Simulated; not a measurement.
# What HF and r²SCAN cost for AlSnH3F

AlSnH3F has 6 atoms, and is taken here as neutral and with spin multiplicity 2. A run at the r²SCAN-D4/def2-SVP level (73 basis functions) took 7.5 s, on 1 thread of an Arm Neoverse N1. Every run below took under ten seconds.

Neighbour distances: Al–Sn 2.67 Å, Al–F 1.64 Å, Sn–H 1.80 Å, Al–H 1.55 to 1.71 Å. Single points, run with an electronic-structure code. Settings: unrestricted. Each one ran with 1 thread of an Arm Neoverse N1.

| Method | Basis | Energy (hartree) | Wall time | Notes |
| --- | --- | --- | --- | --- |
| r²SCAN-D4 | def2-SVP (73 functions) | −558.25022 | 7.5 s | no search from other starts; core potential |
| HF | STO-3G (44 functions) | −6302.02651 | 1.6 s |  |

No ratio is drawn from the two times, since the runs differ in settings.

The r²SCAN-D4/def2-SVP run was launched with `dft run input.yaml --threads 1 --pin off --max-ram 2610MiB --events-out events.jsonl --progress --plain --runs-dir runs`.

Times are wall-clock times, each measured once on a shared host, where other jobs can slow it. The times of the program are those of a development build of December 2026. Unless noted, its times include a search for a lower state from other starts. Results belong to these settings; their convergence is not shown here.
